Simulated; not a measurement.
C2H5FO: results and run times by method

C2H5FO (SMILES CC(O)F) has 9 atoms, and is taken here as neutral and with spin multiplicity 1. A run at the CCSD(T)/def2-TZVPP level (194 basis functions) took 2.4 min, on 2 threads of an Intel Xeon at 2.5 GHz.

Neighbour distances include: C–F 1.39 Å, C–O 1.38 Å, C–C 1.50 Å, O–H 0.96 Å. Single points, run with an electronic-structure code. Hardware for each run: 2 threads of an Intel Xeon at 2.5 GHz.

Method      Basis                       Energy (hartree)  Correlation energy (hartree)  HOMO–LUMO gap (eV)  Dipole (D)  Wall time  Notes
LDA         def2-TZVPP (194 functions)  −252.48631        –                             7.37                –           7.1 s
BLYP-D4     def2-TZVPP (194 functions)  −254.34925        –                             7.18                –           8.0 s
B97M-V      def2-TZVPP (194 functions)  −254.34401        –                             8.13                –           19 s
r²SCAN-D4   def2-TZVPP (194 functions)  −254.27754        –                             8.51                1.58        15 s       also forces
HSE06-D4    def2-TZVPP (194 functions)  −254.12324        –                             9.15                –           8.6 s
PBE0-D4     def2-TZVPP (194 functions)  −254.13571        –                             9.93                –           10 s
r²SCANh-D4  def2-TZVPP (194 functions)  −254.26453        –                             9.42                –           12 s
PBE-QIDH    def2-TZVPP (194 functions)  −254.09996        –                             –                   –           18 s       4 frozen orbitals
MP2         def2-QZVPP (378 functions)  −253.97851        −0.90331                      –                   –           53 s       4 frozen orbitals
RPA@PBE     def2-TZVPP (194 functions)  −254.33664        −1.31826                      –                   –           14 s       4 frozen orbitals
CCSD(T)     def2-TZVPP (194 functions)  −253.95418        −0.89062                      –                   –           2.4 min    4 frozen orbitals

On like hardware and at like settings, PBE-QIDH/def2-TZVPP took about as long as B97M-V/def2-TZVPP, RPA@PBE/def2-TZVPP about 0.76 times as long and CCSD(T)/def2-TZVPP about 7.6 times as long. A ratio under one can come from fewer iterations or a quieter host. No ratio to B97M-V/def2-TZVPP is drawn for PBE0-D4/def2-TZVPP or MP2/def2-QZVPP, because of different settings or possibly different loads on the hosts. A busy host probably lengthened the run of LDA/def2-TZVPP.

The CCSD(T)/def2-TZVPP run was launched with:
    dft run in.yaml --threads 2 --pin off --events-out ev --progress --plain --max-ram 4352MiB

Each time is the wall time of a single run on a shared host, where other jobs can slow it. The program was a development build of December 2026, and later builds may differ in speed. Unless noted, its times include a search for a lower state from other starts. The results hold for the settings shown, and need not be converged.
